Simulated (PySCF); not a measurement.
# Timings for C3H9Ho: M06-L, CAM-B3LYP and more

C3H9Ho has 13 atoms, and is taken here as neutral and with spin multiplicity 1. A run at the CAM-B3LYP level (120 basis functions) took 11 s in PySCF, on 2 threads of an Arm Neoverse V1, building on an earlier run. Every run below took under a minute.

Neighbour distances: Ho–C 2.37 Å, C–H 1.11 Å. Single points with forces, computed with PySCF 2.14.0. Settings: Ho lcecp-1-SVP with ECP56, C def2-SVP, H def2-SVP (120 functions); density fitting; 10 f electrons in the core, outside the multiplicity; started from an earlier run. Each run used 2 threads of an Arm Neoverse V1.

| Method | Energy (hartree) | HOMO–LUMO gap (eV) | Dipole (D) | Wall time |
| --- | --- | --- | --- | --- |
| M06-L | −157.25412 | 3.72 | 4.63 | 15 s |
| TPSS | −157.29589 | 2.91 | 4.19 | 15 s |
| HF | −155.93518 | 9.24 | 5.29 | 3.7 s |
| CAM-B3LYP | −157.14754 | 6.47 | 4.50 | 11 s |

No ratio to M06-L is drawn for CAM-B3LYP, because of a start from an earlier run.

The CAM-B3LYP run was launched with `OMP_NUM_THREADS=2 python run.py`.

Each time is the wall time of a single run on a host shared with other jobs, which makes it rough. The results hold for the settings shown, and need not be converged.
